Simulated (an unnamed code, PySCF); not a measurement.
# How long does CCSD(T) take for C5H7GeN?

C5H7GeN (SMILES [GeH3][c]1ccncc1) has 14 atoms, and is taken here as neutral and with spin multiplicity 1. A run at the CCSD(T)/def2-SVP level (151 basis functions) needed 84 s in the unnamed code, on 2 threads of an Intel Xeon at 2.7 GHz.

Neighbour distances include: Ge–C 1.96 Å, C–N 1.32 Å, C–C 1.39 Å, Ge–H 1.49 Å. TDDFT calculations with polarisability, computed with PySCF 2.14.0 (with in-house routines). Settings: density fitting.

| Method | Basis | Lowest singlet excitation (eV) | HOMO–LUMO gap (eV) | Hardware | Notes |
| --- | --- | --- | --- | --- | --- |
| KT2 | pcSseg-0 (93 functions) | 4.06 | 3.80 | 1 thread, Arm Neoverse V2 | 1 singlet |
| PBE0 | def2-SVPD (214 functions) | 4.63 | 6.25 | 1 thread, Arm Neoverse V1 | 6 singlets and 2 triplets; also fields on a grid |

Another geometry was used too. Neighbour distances include: Ge–C 1.96 Å, C–N 1.34 Å, C–C 1.41 Å, Ge–H 1.55 Å. Single points, run with the unnamed code. Hardware for each run: 2 threads of an Intel Xeon at 2.7 GHz.

| Method | Basis | Energy (hartree) | Correlation energy (hartree) | Wall time | Notes |
| --- | --- | --- | --- | --- | --- |
| MP2 | def2-TZVPP (332 functions) | −2324.54709 | −1.24654 | 34 s | 15 frozen orbitals |
| CCSD(T) | def2-SVP (151 functions) | −2323.89339 | −1.12788 | 84 s | 15 frozen orbitals |

No ratio is drawn from the two times, since the runs differ in settings.

Neighbour distances include: Ge–C 1.96 Å, C–N 1.32 Å, C–C 1.39 Å, Ge–H 1.49 Å. Single point, computed with the unnamed code. Settings: def2-SVP (151 functions); no search from other starts. r²SCAN-D4 took 4.2 s on 2 threads of an Intel Xeon at 2.7 GHz. Result: energy −2325.88478 hartree, HOMO–LUMO gap 4.24 eV.

The CCSD(T)/def2-SVP run was launched with `dft run input.yaml --threads 2 --pin off --max-ram 5220MiB --events-out events.jsonl --progress --plain --runs-dir runs`.

Each time is the wall time of a single run on a host shared with other jobs, which makes it rough. The times of the unnamed code are those of a development build of December 2026. Unless noted, its times include a search for a lower state from other starts. The results hold for the settings shown, and need not be converged.
